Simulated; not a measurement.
# How long does CCSD(T) take for BSiHF?

BSiHF has 4 atoms, and is taken here as neutral and with spin multiplicity 4, which need not be its ground state. A run at the CCSD(T)/def2-QZVPP level (214 basis functions) needed 31 s, on 4 threads of an Arm Neoverse V2. Every run below took under a minute.

Neighbour distances: Si–F 1.59 Å, B–Si 1.84 Å, Si–H 1.48 Å. Single points, run with an electronic-structure code.

| Method | Basis | Energy (hartree) | Correlation energy (hartree) | Wall time | Hardware | Notes |
| --- | --- | --- | --- | --- | --- | --- |
| PBE | cc-pVDZ (51 functions) | −414.35302 | – | 1.1 s | 1 thread, Arm Neoverse V2 | unrestricted |
| r²SCAN | cc-pVDZ (51 functions) | −414.56327 | – | 2.6 s | 1 thread, Arm Neoverse V2 | unrestricted |
| HF | cc-pVDZ (51 functions) | −413.53710 | – | 0.80 s | 1 thread, Arm Neoverse V2 | unrestricted |
| B3LYP | cc-pVDZ (51 functions) | −414.65470 | – | 1.3 s | 1 thread, Arm Neoverse V2 | unrestricted |
| PBE0 | cc-pVDZ (51 functions) | −414.38793 | – | 1.4 s | 1 thread, Arm Neoverse V2 | unrestricted |
| ωB97M-V | cc-pVDZ (51 functions) | −414.57650 | – | 6.5 s | 1 thread, Arm Neoverse V2 | unrestricted |
| PBE-QIDH | cc-pVDZ (51 functions) | −414.24846 | – | 1.9 s | 1 thread, Arm Neoverse V2 | 7 frozen orbitals; unrestricted |
| MP2 | cc-pVDZ (51 functions) | −413.84196 | −0.30623 | 0.90 s | 1 thread, Arm Neoverse V2 | 7 frozen orbitals; restricted open-shell; also forces |
| RPA@PBE | cc-pVDZ (51 functions) | −414.02623 | −0.51931 | 1.4 s | 1 thread, Arm Neoverse V2 | 7 frozen orbitals; unrestricted |
| CCSD(T) | cc-pVDZ (51 functions) | −413.87493 | −0.33783 | 2.1 s | 1 thread, Arm Neoverse V2 | 7 frozen orbitals; unrestricted |
| CCSD(T) | def2-TZVPP (118 functions) | −414.04222 | −0.43447 | 11 s | 1 × NVIDIA H100 + 2 threads, AMD EPYC 7R13 (Zen 3) | 7 frozen orbitals; unrestricted |
| CCSD(T) | def2-QZVPP (214 functions) | −414.09104 | −0.46867 | 31 s | 4 threads, Arm Neoverse V2 | 7 frozen orbitals; unrestricted |
| CCSDT(Q) | cc-pVDZ (51 functions) | −413.87688 | −0.33977 | 58 s | 1 thread, Arm Neoverse V2 | 7 frozen orbitals; unrestricted |

No ratio to PBE/cc-pVDZ is drawn for the higher levels, because of different hardware or settings or searches for a lower state. CCSDT(Q)/cc-pVDZ lies 1.95 millihartree below CCSD(T)/cc-pVDZ.

Another geometry was used too. Neighbour distances: Si–F 1.61 Å, B–Si 1.85 Å, Si–H 1.48 Å. The geometry need not be a minimum. Single points, computed with an electronic-structure code. Each one ran with 1 thread of an Arm Neoverse V2.

| Method | Basis | Energy (hartree) | Wall time | Notes |
| --- | --- | --- | --- | --- |
| PBE | cc-pVDZ (51 functions) | −414.35391 | 0.99 s | unrestricted |
| FIC-NEVPT4(SD)(5,5) | STO-3G (20 functions) | −408.47526 | 0.36 s | frozen core; restricted open-shell |

No cost ratio is given, since the runs differ in settings.

The CCSD(T)/def2-QZVPP run was launched with `dft run in.yaml --threads 4 --pin off --events-out ev --progress --plain --max-ram 9574MiB`.

Each time is the wall time of a single run on a host shared with other jobs, which makes it rough. Other jobs may have used the GPU too. The times of the program are those of a development build of December 2026. Unless noted, its times include a search for a lower state from other starts. Results belong to these settings; their convergence is not shown here.
